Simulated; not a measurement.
How long does HSE06 take for InSb?

The system is a crystal of composition InSb. A run at the HSE06 level (2 atoms, 6×4×6 k mesh) took 24 s, on 4 threads of an Arm Neoverse V2. Every run below took under a minute.

Starting cell: 2 atoms, space group P4/mmm, edges of 3.077, 3.077 and 6.215 Å, angles of 90°, 29.42 Å³ per atom. Relaxations of cell and atoms, run with an electronic-structure code. Settings: a 14×14×8 k mesh; no spin polarisation.

Method  Basis                         Relaxed volume (Å³/atom)  Gap (eV)  Wall time  Hardware                                             Notes
PBE     PAW (an earlier set), 420 eV  29.78                     none      46 s       1 thread, Intel Xeon Platinum 8259CL (Cascade Lake)
PBEsol  PAW (an earlier set), 420 eV  28.10                     none      59 s       1 thread, AMD EPYC 7R43 (Zen 3)                      also fields on a grid
r²SCAN  PAW, 500 eV                   28.92                     none      53 s       1 thread, Intel Xeon 6975P-C (Granite Rapids)

No ratio to PBE is drawn for r²SCAN, since the runs differ in hardware and settings.

Another cell: 2 atoms, edges of 2.982, 5.390 and 3.128 Å, angles of 90°, 25.14 Å³ per atom. Single points with forces, stress and populations, run with an electronic-structure code. Settings: plane waves to 420 eV with PAW; a 6×4×6 k mesh; no spin polarisation. Hardware for each run: 4 threads of an Arm Neoverse V2.

Method  Gap (eV)  Pressure (GPa)  Largest force (eV/Å)  Wall time  Notes
PBE     none      7.9             0.005                 1.5 s      also fields on a grid
HSE06   none      6.0             0.004                 24 s       also DOS

No ratio is drawn from the two times, since the runs differ in settings.

The HSE06 run was launched with:
    dft run input.yaml --threads 4 --pin off --max-ram 8192MiB --backend cpu --events-out ev --progress --plain --runs-dir out

Times are wall-clock times, each measured once on a shared host, where other jobs can slow it. The program was a development build of December 2026, and later builds may differ in speed. Results belong to these settings; their convergence is not shown here.
